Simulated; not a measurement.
# The cost of calculations on C4H6ClFO2

C4H6ClFO2 (SMILES FC1(Cl)COCOC1) has 14 atoms, and is taken here as neutral and with spin multiplicity 1. A run at the r²SCAN-D4/def2-SVP level (146 basis functions) needed 2.0 s, on 4 threads of an Arm Neoverse V1. Every run below took under ten seconds.

Neighbour distances include: C–Cl 1.78 Å, C–F 1.37 Å, C–O 1.40 Å, C–C 1.54 Å. Single points, run with an electronic-structure code. Each run used 4 threads of an Arm Neoverse V1.

| Method | Basis | Energy (hartree) | Wall time | Notes |
| --- | --- | --- | --- | --- |
| r²SCAN-D4 | def2-SVP (146 functions) | −865.81357 | 2.0 s | no search from other starts |
| HF | STO-3G (50 functions) | −853.43438 | 0.24 s |  |

No ratio is drawn from the two times, since the runs differ in settings.

The r²SCAN-D4/def2-SVP run was launched with `dft run input.yaml --threads 4 --pin off --max-ram 7830MiB --events-out events.jsonl --progress --plain --runs-dir runs`.

Times are wall-clock times, each measured once on a host shared with other jobs, which makes it rough. The times of the program are those of a development build of December 2026. Unless noted, its times include a search for a lower state from other starts. The results hold for the settings shown, and need not be converged.
